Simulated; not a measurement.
# Timings for GaSi2H2OF: HF and r²SCAN

GaSi2H2OF has 7 atoms, and is taken here as neutral and with spin multiplicity 1. A run at the r²SCAN-D4/def2-SVP level (106 basis functions) needed 1.1 s, on 2 threads of an Intel Xeon 6975P-C (Granite Rapids). Every run below took under ten seconds.

Neighbour distances include: Ga–O 2.00 Å, Si–Si 2.28 Å, Si–F 1.97 Å, Si–O 1.57 Å. Single points, computed with an electronic-structure code. Each run used 2 threads of an Intel Xeon 6975P-C (Granite Rapids).

| Method | Basis | Energy (hartree) | HOMO–LUMO gap (eV) | Wall time | Notes |
| --- | --- | --- | --- | --- | --- |
| r²SCAN-D4 | def2-SVP (106 functions) | −2679.44248 | 2.23 | 1.1 s | no search from other starts |
| HF | STO-3G (48 functions) | −2645.03357 | – | 0.62 s |  |

No cost ratio is given, since the runs differ in settings.

The r²SCAN-D4/def2-SVP run was launched with `dft run input.yaml --threads 2 --pin off --max-ram 4350MiB --events-out events.jsonl --progress --plain --runs-dir runs`.

Times are wall-clock times, each measured once on a host shared with other jobs, which makes it rough. The program was a development build of December 2026, and later builds may differ in speed. Unless noted, its times include a search for a lower state from other starts. The results hold for the settings shown, and need not be converged.
